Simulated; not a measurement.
# C2H12Si4: results and run times by method

C2H12Si4 (SMILES CC[SiH]1[SiH2][SiH2][SiH2]1) has 18 atoms, and is taken here as neutral and with spin multiplicity 1. A run at the r²SCAN-D4/def2-SVP level (160 basis functions) took 2.6 s, on 4 threads of an Arm Neoverse V1. Every run below took under ten seconds.

Neighbour distances include: Si–Si 2.35 to 2.37 Å, Si–C 1.91 Å, C–C 1.52 Å, Si–H 1.47 to 1.48 Å. Single points, run with an electronic-structure code. Each one ran with 4 threads of an Arm Neoverse V1.

| Method | Basis | Energy (hartree) | Wall time | Notes |
| --- | --- | --- | --- | --- |
| r²SCAN-D4 | def2-SVP (160 functions) | −1240.81870 | 2.6 s | no search from other starts |
| HF | STO-3G (58 functions) | −1224.26838 | 0.26 s |  |

No cost ratio is given, since the runs differ in settings.

The r²SCAN-D4/def2-SVP run was launched with `dft run input.yaml --threads 4 --pin off --max-ram 7830MiB --events-out events.jsonl --progress --plain --runs-dir runs`.

Times are wall-clock times, each measured once on a host shared with other jobs, which makes it rough. The times of the program are those of a development build of December 2026. Unless noted, its times include a search for a lower state from other starts. The results hold for the settings shown, and need not be converged.
